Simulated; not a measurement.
Timings for Hf: PBEsol and r²SCAN

The system is a crystal of composition Hf. A relaxation of cell and atoms at the r²SCAN level (2 atoms, 10×10×10 k mesh) took 79 s, on 1 thread of an Arm Neoverse V2. Every run below took under five minutes.

Starting cell: 2 atoms, space group Fd-3m, edges of 5.190 Å, angles of 60°, 49.43 Å³ per atom. Relaxations of cell and atoms, computed with an electronic-structure code. Settings: no spin polarisation.

Method  Basis        k mesh    Relaxed volume (Å³/atom)  Gap (eV)  Wall time  Hardware
PBEsol  PAW, 420 eV  6×6×6     32.59                     none      23 s       1 thread, Intel Xeon Platinum 8259CL (Cascade Lake)
r²SCAN  PAW, 500 eV  10×10×10  33.59                     none      79 s       1 thread, Arm Neoverse V2

No ratio is drawn from the two times, since the runs differ in hardware and settings.

The r²SCAN run was launched with:
    dft run input.yaml --threads 1 --pin off --max-ram 2560MiB --backend cpu --events-out ev --progress --plain --runs-dir out

Times are wall-clock times, each measured once on a host shared with other jobs, which makes it rough. The times of the program are those of a development build of December 2026. Results belong to these settings; their convergence is not shown here.
